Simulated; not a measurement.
The cost of calculations on C7H12ClFN2Zr

C7H12ClFN2Zr has 24 atoms, and is taken here as neutral and with spin multiplicity 1. A run at the CCSD(T)/def2-TZVPP level (576 basis functions) took 92 s, on one NVIDIA H100 GPU and 11 threads of an AMD EPYC 7R13 (Zen 3). Every run below took under five minutes.

Neighbour distances include: Zr–Cl 2.41 Å, Zr–N 2.03 Å, Zr–C 2.51 to 2.95 Å, C–F 1.33 Å. Single points, run with an electronic-structure code. Settings: core potential. Each run used one NVIDIA H100 GPU and 11 threads of an AMD EPYC 7R13 (Zen 3).

Method        Basis                        Energy (hartree)  Correlation energy (hartree)  HOMO–LUMO gap (eV)  Dipole (D)  Wall time  Notes
LDA           def2-TZVPP (576 functions)   −985.31453        –                             3.46                –           9.1 s
revPBE-D4     def2-TZVPP (576 functions)   −990.82359        –                             3.61                –           8.5 s
B97M-V        def2-TZVPP (576 functions)   −990.81420        –                             4.04                –           13 s
r²SCAN-D4     def2-TZVPP (576 functions)   −990.69775        –                             3.96                3.78        12 s       also forces
CAM-B3LYP-D4  def2-TZVPP (576 functions)   −990.71491        –                             7.97                –           9.0 s
HSE06-D4      def2-TZVPP (576 functions)   −990.22498        –                             4.84                –           8.0 s
PBE0-D4       def2-TZVPP (576 functions)   −990.26078        –                             5.61                –           7.0 s
PBE-QIDH      def2-TZVPP (576 functions)   −990.03872        –                             –                   –           13 s       15 frozen orbitals
MP2           def2-QZVPP (1081 functions)  −989.42058        −2.59420                      –                   –           29 s       15 frozen orbitals
RPA@PBE       def2-TZVPP (576 functions)   −990.39477        −3.74628                      –                   –           23 s       15 frozen orbitals
CCSD(T)       def2-TZVPP (576 functions)   −989.34809        −2.55911                      –                   –           92 s       15 frozen orbitals

No ratio to LDA/def2-TZVPP is drawn for the higher levels, because of different settings or a GPU on a shared host. A busy host probably lengthened the runs of LDA/def2-TZVPP, MP2/def2-QZVPP and RPA@PBE/def2-TZVPP.

The CCSD(T)/def2-TZVPP run was launched with:
    dft run in.yaml --threads 11 --pin off --events-out ev --progress --plain --max-ram 174080MiB --backend cuda --devices 0, --max-vram 75GiB

Times are wall-clock times, each measured once on a shared host, where other jobs can slow it. The times of the program are those of a development build of December 2026. Unless noted, its times include a search for a lower state from other starts. The results hold for the settings shown, and need not be converged.
